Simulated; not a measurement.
# Cd2F2: results and run times by method

Cd2F2 has 4 atoms, and is taken here as neutral and with spin multiplicity 1. A run at the PBE0-D4/def2-TZVP level (142 basis functions) took 1.4 s, on 4 threads of an Arm Neoverse V1, building on an earlier run.

Neighbour distances: Cd–F 1.90 to 2.19 Å. Single points, computed with an electronic-structure code. Settings: def2-TZVP (142 functions); no search from other starts; core potential; started from an earlier run. Hardware for each run: 4 threads of an Arm Neoverse V1.

| Method | Energy (hartree) | HOMO–LUMO gap (eV) | Wall time |
| --- | --- | --- | --- |
| PBE-D4 | −535.17746 | 1.58 | 1.1 s |
| r²SCAN-D4 | −535.38184 | 1.67 | 2.6 s |
| PBE0-D4 | −535.14122 | 2.68 | 1.4 s |

No ratio to PBE-D4 is drawn for r²SCAN-D4 or PBE0-D4, because of a start from an earlier run.

The PBE0-D4 run was launched with `dft run in.yaml --threads 4 --pin off --events-out ev --progress --plain --max-ram 3916MiB`.

Each time is the wall time of a single run on a shared host, where other jobs can slow it. The times of the program are those of a development build of December 2026. Results belong to these settings; their convergence is not shown here.
